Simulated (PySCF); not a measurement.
# The cost of calculations on C2H4GeS

C2H4GeS (SMILES C#[C][GeH2][SH]) has 8 atoms, and is taken here as neutral and with spin multiplicity 1. A TDDFT calculation at the PBE0/def2-SVPD level (137 basis functions) needed 8.9 s in PySCF, on 1 thread of an Arm Neoverse V2.

Neighbour distances include: Ge–S 2.20 Å, Ge–C 1.90 Å, C–C 1.20 Å, Ge–H 1.50 to 1.51 Å. TDDFT calculations with polarisability, run with PySCF 2.14.0 (with in-house routines). Settings: density fitting. Each one ran with 1 thread of an Arm Neoverse V2.

| Method | Basis | Lowest singlet excitation (eV) | HOMO–LUMO gap (eV) | Wall time | Notes |
| --- | --- | --- | --- | --- | --- |
| PBE0 | def2-SVPD (137 functions) | 5.54 | 6.88 | 8.9 s | 6 singlets and 2 triplets |
| ωB97X-D | 6-31G* (86 functions) | 6.06 | 10.76 | 6.1 s | 6 singlets and 5 triplets; continuum solvent, acetonitrile |

No cost ratio is given, since the runs differ in settings.

Times are wall-clock times, each measured once on a host shared with other jobs, which makes it rough. The results hold for the settings shown, and need not be converged.
